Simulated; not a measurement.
# The cost of calculations on SiNH5S2O

SiNH5S2O (SMILES N[Si](O)(S)S) has 10 atoms, and is taken here as neutral and with spin multiplicity 3, which need not be its ground state. A run at the BCCD(T)/def2-mTZVP level (124 basis functions) took 3.9 min, on 4 threads of an Arm Neoverse V1. Every run below took under five minutes.

Neighbour distances include: Si–S 2.13 to 2.14 Å, Si–O 1.64 Å, Si–N 1.71 Å, S–H 1.34 Å. Single point, computed with an electronic-structure code. Settings: def2-mTZVP (124 functions); unrestricted. BCCD(T) (17 frozen orbitals) took 3.9 min on 4 threads of an Arm Neoverse V1. Result: energy −1216.99177 hartree, correlation energy −0.77679 hartree.

Another geometry was used too. Neighbour distances include: Si–S 2.23 to 2.24 Å, Si–O 1.72 Å, Si–N 1.79 Å, S–H 1.41 Å. The geometry need not be a minimum. Single point with forces, run with an electronic-structure code. Settings: ANO-RCC-VTZP (232 functions); unrestricted. B2PLYP (17 frozen orbitals) took 86 s on 4 threads of an Arm Neoverse V1. Result: energy −1221.32386 hartree.

The BCCD(T)/def2-mTZVP run was launched with `dft run in.yaml --threads 4 --pin off --events-out ev --progress --plain --max-ram 10444MiB`.

Each time is the wall time of a single run on a shared host, where other jobs can slow it. The times of the program are those of a development build of December 2026. Unless noted, its times include a search for a lower state from other starts. Results belong to these settings; their convergence is not shown here.
